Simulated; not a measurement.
# The cost of calculations on C3H7F3OSi

C3H7F3OSi (SMILES C[SiH](O)CC(F)(F)F) has 15 atoms, and is taken here as neutral and with spin multiplicity 1. A run at the CCSD(T)/def2-SVP level (151 basis functions) finished in 2.4 min, on 2 threads of an Intel Xeon at 2.5 GHz (Skylake/Cascade Lake). Every run below took under five minutes.

Neighbour distances include: Si–O 1.68 Å, Si–C 1.88 to 1.92 Å, C–F 1.35 to 1.38 Å, C–C 1.51 Å. Single points, computed with an electronic-structure code. Each run used 2 threads of an Intel Xeon at 2.5 GHz (Skylake/Cascade Lake).

| Method | Basis | Energy (hartree) | Correlation energy (hartree) | Wall time | Notes |
| --- | --- | --- | --- | --- | --- |
| MP2 | def2-TZVPP (357 functions) | −781.71973 | −1.61730 | 41 s | 12 frozen orbitals |
| CCSD(T) | def2-SVP (151 functions) | −780.73139 | −1.33762 | 2.4 min | 12 frozen orbitals |

No ratio is drawn from the two times, since the runs differ in settings.

Another geometry was used too. Neighbour distances include: Si–O 1.63 Å, Si–C 1.90 to 1.91 Å, C–F 1.35 Å, C–C 1.49 Å. Single point, computed with an electronic-structure code. Settings: def2-SVP (151 functions); no search from other starts. r²SCAN-D4 took 7.5 s on 2 threads of an Intel Xeon at 2.5 GHz (Skylake/Cascade Lake). Result: energy −782.13180 hartree, HOMO–LUMO gap 7.99 eV.

The CCSD(T)/def2-SVP run was launched with `dft run input.yaml --threads 2 --pin off --max-ram 5220MiB --events-out events.jsonl --progress --plain --runs-dir runs`.

Times are wall-clock times, each measured once on a shared host, where other jobs can slow it. The times of the program are those of a development build of December 2026. Unless noted, its times include a search for a lower state from other starts. The results hold for the settings shown, and need not be converged.
